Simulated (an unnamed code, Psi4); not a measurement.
# How long does CCSD(T) take for C4H2?

C4H2 has 6 atoms, and is taken here with a charge of +1 and with spin multiplicity 2. A run at the CCSD(T)/def2-TZVPP level (152 basis functions) finished in 59 s in the unnamed code, on 4 threads of an Arm Neoverse V2, building on an earlier run.

Neighbour distances: C–C 1.24 to 1.33 Å, C–H 1.08 Å. Single points, run with the unnamed code. Settings: unrestricted; no search from other starts. Each run used 4 threads of an Arm Neoverse V2.

| Method | Basis | Energy (hartree) | Correlation energy (hartree) | Wall time | Notes |
| --- | --- | --- | --- | --- | --- |
| LDA | def2-TZVP (136 functions) | −151.74187 | – | 1.6 s | started from an earlier run |
| revPBE-D4 | def2-TZVP (136 functions) | −153.16019 | – | 3.7 s | started from an earlier run |
| r²SCAN-D4 | def2-TZVP (136 functions) | −153.08842 | – | 4.4 s | started from an earlier run |
| HF | def2-TZVP (136 functions) | −152.23163 | – | 2.2 s | started from an earlier run |
| B3LYP-D4 | def2-TZVP (136 functions) | −153.19027 | – | 4.4 s | started from an earlier run |
| PBE0-D4 | def2-TZVP (136 functions) | −152.98442 | – | 4.3 s | started from an earlier run |
| ωB97M-V | def2-TZVP (136 functions) | −153.11572 | – | 16 s | started from an earlier run |
| PBE0-DH | 6-31G* (60 functions) | −152.91117 | – | 8.5 s | 4 frozen orbitals |
| MP2 | def2-TZVP (136 functions) | −152.74370 | −0.51207 | 26 s | 4 frozen orbitals; started from an earlier run |
| RPA@PBE | def2-TZVP (136 functions) | −153.08194 | −0.89749 | 8.0 s | 4 frozen orbitals; started from an earlier run |
| CCSD(T) | def2-TZVPP (152 functions) | −152.82742 | −0.59509 | 59 s | 4 frozen orbitals; started from an earlier run |

No ratio to LDA/def2-TZVP is drawn for the higher levels, because of different settings or a start from an earlier run. ⟨S²⟩ of the unrestricted determinant reaches 1.16, against 0.75 for a pure spin state. The T1 diagnostic reaches 0.055, so coupled cluster is less dependable here than usual.

Another geometry was used too. Neighbour distances: C–C 1.23 to 1.33 Å, C–H 1.06 Å. Single points, run with Psi4 1.11. Settings: unrestricted.

| Method | Basis | Energy (hartree) | Correlation energy (hartree) | Notes |
| --- | --- | --- | --- | --- |
| BP86 | 6-311+G** (100 functions) | −153.15817 | – | also forces |
| B3LYP | 6-31G* (64 functions) | −153.12884 | – | Cartesian functions |
| DSD-PBEP86 | def2-SVPD (96 functions) | −152.67028 | – | 4 frozen orbitals; density fitting for correlation |
| MP2 | pcseg-1 (66 functions) | −152.66594 | −0.45093 | 4 frozen orbitals; ZORA; density fitting; density fitting for correlation |
| MP3 | def2-SVPD (96 functions) | −152.54313 | −0.48432 | 4 frozen orbitals |
| CCSD | def2-SVPD (96 functions) | −152.55362 | −0.49481 | 4 frozen orbitals |

No ratio to BP86/6-311+G** is drawn for the higher levels, since the runs differ in hardware and settings. ⟨S²⟩ of the unrestricted determinant reaches 0.91, against 0.75 for a pure spin state.

The CCSD(T)/def2-TZVPP run was launched with `dft run in.yaml --threads 4 --pin off --events-out ev --progress --plain --max-ram 3916MiB`.

Each time is the wall time of a single run on a shared host, where other jobs can slow it. The unnamed code was a development build of December 2026, and later builds may differ in speed. The results hold for the settings shown, and need not be converged.
